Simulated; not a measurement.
How long does PBE0 take for ZrH4SO3?

ZrH4SO3 has 9 atoms, and is taken here with a charge of −1 and with spin multiplicity 2. A run at the PBE0/def2-TZVPD level (242 basis functions) took 11 s, on 2 threads of an Arm Neoverse V2. Every run below took under a minute.

Neighbour distances: Zr–S 2.48 Å, Zr–O 1.91 Å, S–H 1.35 Å, O–H 0.96 Å. Single point, run with an electronic-structure code. Settings: def2-TZVPD (242 functions); unrestricted; no search from other starts; core potential. PBE0 took 11 s on 2 threads of an Arm Neoverse V2. Result: energy −673.28587 hartree.

Another geometry was used too. Neighbour distances: Zr–S 2.48 Å, Zr–O 1.91 to 1.92 Å, S–H 1.35 Å, O–H 0.95 Å. Single point with forces, run with an electronic-structure code. Settings: def2-SVP (111 functions); unrestricted; core potential. B97M-V took 18 s on 4 threads of an Arm Neoverse V1. Result: energy −673.07161 hartree.

The PBE0/def2-TZVPD run was launched with:
    dft run input.yaml --threads 2 --pin off --max-ram 5220MiB --events-out events.jsonl --progress --plain --runs-dir runs

Each time is the wall time of a single run on a host shared with other jobs, which makes it rough. The program was a development build of December 2026, and later builds may differ in speed. Unless noted, its times include a search for a lower state from other starts. The results hold for the settings shown, and need not be converged.
